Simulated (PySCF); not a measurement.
# What CAM-B3LYP and PBE0 cost for C3HFO2

C3HFO2 (SMILES C#CF.O=C=O) has 7 atoms, and is taken here as neutral and with spin multiplicity 1. An NMR calculation at the PBE0/pcSseg-2 level (230 basis functions) took 28 s in PySCF, on 1 thread of an Arm Neoverse V1. Every run below took under a minute.

Neighbour distances: C–F 1.27 Å, C–O 1.16 Å, C–C 1.20 Å, C–H 1.07 Å. No bond of normal length joins C2HF and CO2, which come within 3.15 Å. TDDFT calculation with polarisability, computed with PySCF 2.14.0 (with in-house routines). Settings: def2-SVPD (137 functions); density fitting. CAM-B3LYP (6 singlets and 2 triplets) took 16 s on 1 thread of an Arm Neoverse V1. Result: lowest singlet excitation 7.10 eV, HOMO–LUMO gap 10.26 eV.

The geometry is the same as above. NMR calculation with field gradients, computed with PySCF 2.14.0 (with in-house routines). Settings: pcSseg-2 (230 functions); density fitting. PBE0 took 28 s on 1 thread of an Arm Neoverse V1. Result: mean C shielding 102.8 ppm, mean H shielding 30.20 ppm, HOMO–LUMO gap 8.65 eV.

Times are wall-clock times, each measured once on a host shared with other jobs, which makes it rough. The results hold for the settings shown, and need not be converged.
